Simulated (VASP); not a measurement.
# How long does r²SCAN take for MoN2?

The system is a crystal of composition MoN2. A relaxation of cell and atoms at the r²SCAN level (6 atoms, 6×6×10 k mesh) took 8.9 min in VASP, with 1 MPI rank on an Intel Xeon 6975P-C (Granite Rapids).

Starting cell: 6 atoms, space group P4/mbm, edges of 4.348, 4.348 and 2.767 Å, angles of 90°, 8.72 Å³ per atom. Relaxations of cell and atoms, computed with VASP 6.6.1. Settings: plane waves to 600 eV with PAW (Mo_sv, N); a 6×6×10 k mesh; no spin polarisation. Hardware for each run: 1 MPI rank on an Intel Xeon 6975P-C (Granite Rapids).
- PBE: 2.0 min; relaxed volume 8.62 Å³/atom, no gap
- PBEsol: 2.2 min; relaxed volume 8.36 Å³/atom, no gap
- r²SCAN: 8.9 min; relaxed volume 8.55 Å³/atom, no gap

No ratio to PBE is drawn for r²SCAN, since the runs differ in settings. The cell relaxes to 8.55 Å³ per atom with r²SCAN, against 8.62 with PBE. The time of r²SCAN includes a first step with PBE, which took 33 s.

Each step of the r²SCAN run was launched with `mpirun -np 1 vasp_std > vasp.out`.

Each time is the wall time of a single run on a host shared with other jobs, which makes it rough. Results belong to these settings; their convergence is not shown here.
